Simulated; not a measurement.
# SiP2H6F4: results and run times by method

SiP2H6F4 has 13 atoms, and is taken here as neutral and with spin multiplicity 1. A run at the CCSD(T)/def2-SVP level (140 basis functions) needed 28 s, on 4 threads of an Arm Neoverse V2, building on an earlier run. Every run below took under a minute.

Neighbour distances: Si–F 1.60 to 1.61 Å, P–H 1.44 Å. No bond of normal length joins SiF4, PH3 and PH3, which come within 2.82 Å. Single points, run with an electronic-structure code. Settings: no search from other starts. Hardware for each run: 4 threads of an Arm Neoverse V2.

| Method | Basis | Energy (hartree) | Correlation energy (hartree) | HOMO–LUMO gap (eV) | Dipole (D) | Wall time | Notes |
| --- | --- | --- | --- | --- | --- | --- | --- |
| PBE-D4 | def2-TZVP (271 functions) | −1374.78643 | – | 5.81 | 1.60 | 3.4 s | started from an earlier run; also forces |
| B97M-V | def2-TZVP (271 functions) | −1375.24516 | – | 6.48 | – | 14 s | started from an earlier run |
| r²SCAN-D4 | def2-TZVP (271 functions) | −1375.39814 | – | 6.52 | – | 6.0 s | started from an earlier run |
| HF | STO-3G (53 functions) | −1355.10922 | – | 19.59 | – | 0.20 s |  |
| B3LYP-D4 | def2-TZVP (271 functions) | −1375.72126 | – | 7.47 | – | 4.7 s | started from an earlier run |
| PBE0-D4 | def2-TZVP (271 functions) | −1374.87356 | – | 8.00 | – | 5.5 s | started from an earlier run |
| r²SCANh-D4 | def2-TZVP (271 functions) | −1375.37029 | – | 7.29 | – | 8.0 s | started from an earlier run |
| MP2 | def2-TZVP (271 functions) | −1373.56201 | −1.43457 | – | – | 5.5 s | 19 frozen orbitals; started from an earlier run |
| CCSD(T) | def2-SVP (140 functions) | −1372.43622 | −1.18581 | – | – | 28 s | 19 frozen orbitals; started from an earlier run |

No ratio to PBE-D4/def2-TZVP is drawn for the higher levels, since the runs differ in settings.

The CCSD(T)/def2-SVP run was launched with `dft run in.yaml --threads 4 --pin off --events-out ev --progress --plain --max-ram 4787MiB`.

Times are wall-clock times, each measured once on a shared host, where other jobs can slow it. The program was a development build of December 2026, and later builds may differ in speed. The results hold for the settings shown, and need not be converged.
